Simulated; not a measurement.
# What r²SCAN and CCSD(T) cost for Si3H6O

Si3H6O (SMILES O1[SiH2][SiH2][SiH2]1) has 10 atoms, and is taken here as neutral and with spin multiplicity 1. A run at the CCSD(T)/def2-SVP level (98 basis functions) needed 12 s, on 2 threads of an AMD EPYC (Zen 3). Every run below took under a minute.

Neighbour distances: Si–Si 2.37 Å, Si–O 1.70 Å, Si–H 1.49 Å. Single points, computed with an electronic-structure code. Each run used 2 threads of an AMD EPYC (Zen 3).

| Method | Basis | Energy (hartree) | Correlation energy (hartree) | HOMO–LUMO gap (eV) | Dipole (D) | Wall time | Notes |
| --- | --- | --- | --- | --- | --- | --- | --- |
| PBE0 | def2-TZVPD (223 functions) | −946.97777 | – | 6.36 | 1.12 | 21 s | also forces |
| MP2 | def2-TZVPP (241 functions) | −945.87800 | −0.59808 | – | – | 15 s | 16 frozen orbitals |
| CCSD(T) | def2-SVP (98 functions) | −945.41032 | −0.54327 | – | – | 12 s | 16 frozen orbitals |

No ratio to PBE0/def2-TZVPD is drawn for MP2/def2-TZVPP or CCSD(T)/def2-SVP, since the runs differ in settings.

Another geometry was used too. Neighbour distances: Si–Si 2.34 Å, Si–O 1.66 Å, Si–H 1.46 to 1.47 Å. Single point, run with an electronic-structure code. Settings: def2-SVP (98 functions); no search from other starts. r²SCAN-D4 took 4.2 s on 2 threads of an AMD EPYC (Zen 3). Result: energy −946.89624 hartree.

The CCSD(T)/def2-SVP run was launched with `dft run input.yaml --threads 2 --pin off --max-ram 4350MiB --events-out events.jsonl --progress --plain --runs-dir runs`.

Each time is the wall time of a single run on a host shared with other jobs, which makes it rough. The program was a development build of December 2026, and later builds may differ in speed. Unless noted, its times include a search for a lower state from other starts. The results hold for the settings shown, and need not be converged.
